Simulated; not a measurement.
What LDA and CCSD(T) cost for CH8AsBrGaNSi

CH8AsBrGaNSi (SMILES C[As]([SiH3])[Ga]([NH2])[Br]) has 14 atoms, and is taken here as neutral and with spin multiplicity 1. A run at the CCSD(T)/def2-TZVPP level (360 basis functions) needed 21 s, on one NVIDIA H100 GPU and 2 threads of an AMD EPYC 7R13 (Zen 3). Every run below took under a minute.

Neighbour distances include: Ga–Br 2.31 Å, Ga–As 2.39 Å, Si–As 2.36 Å, C–As 1.99 Å. Single points, computed with an electronic-structure code. Hardware for each run: one NVIDIA H100 GPU and 2 threads of an AMD EPYC 7R13 (Zen 3).

Method     Basis                       Energy (hartree)  Correlation energy (hartree)  HOMO–LUMO gap (eV)  Dipole (D)  Wall time  Notes
LDA        def2-TZVPP (360 functions)  −7110.32671       –                             4.30                –           2.1 s
revPBE-D4  def2-TZVPP (360 functions)  −7121.62290       –                             4.47                –           2.1 s
B97M-V     def2-TZVPP (360 functions)  −7120.88950       –                             4.77                –           5.0 s
r²SCAN-D4  def2-TZVPP (360 functions)  −7122.10920       –                             4.84                1.72        2.7 s      also forces
BHLYP-D4   def2-TZVPP (360 functions)  −7122.13118       –                             7.88                –           2.5 s
HSE06-D4   def2-TZVPP (360 functions)  −7121.16770       –                             5.44                –           2.7 s
PBE0-D4    def2-TZVPP (360 functions)  −7121.17481       –                             6.19                –           3.3 s
B2PLYP     def2-TZVPP (360 functions)  −7120.89287       –                             –                   –           4.0 s      34 frozen orbitals
MP2        def2-QZVPP (691 functions)  −7118.26935       −2.17723                      –                   –           12 s       34 frozen orbitals
RPA@PBE    def2-TZVPP (360 functions)  −7117.89150       −2.05167                      –                   –           3.6 s      34 frozen orbitals
CCSD(T)    def2-TZVPP (360 functions)  −7117.32949       −1.38477                      –                   –           21 s       34 frozen orbitals

No ratio to LDA/def2-TZVPP is drawn for the higher levels, because of different settings or a GPU on a shared host.

The CCSD(T)/def2-TZVPP run was launched with:
    dft run in.yaml --threads 2 --pin off --events-out ev --progress --plain --max-ram 20480MiB --backend cuda --devices 0, --max-vram 18GiB

Times are wall-clock times, each measured once on a host shared with other jobs, which makes it rough. Other jobs may have used the GPU too. The times of the program are those of a development build of December 2026. Unless noted, its times include a search for a lower state from other starts. Results belong to these settings; their convergence is not shown here.
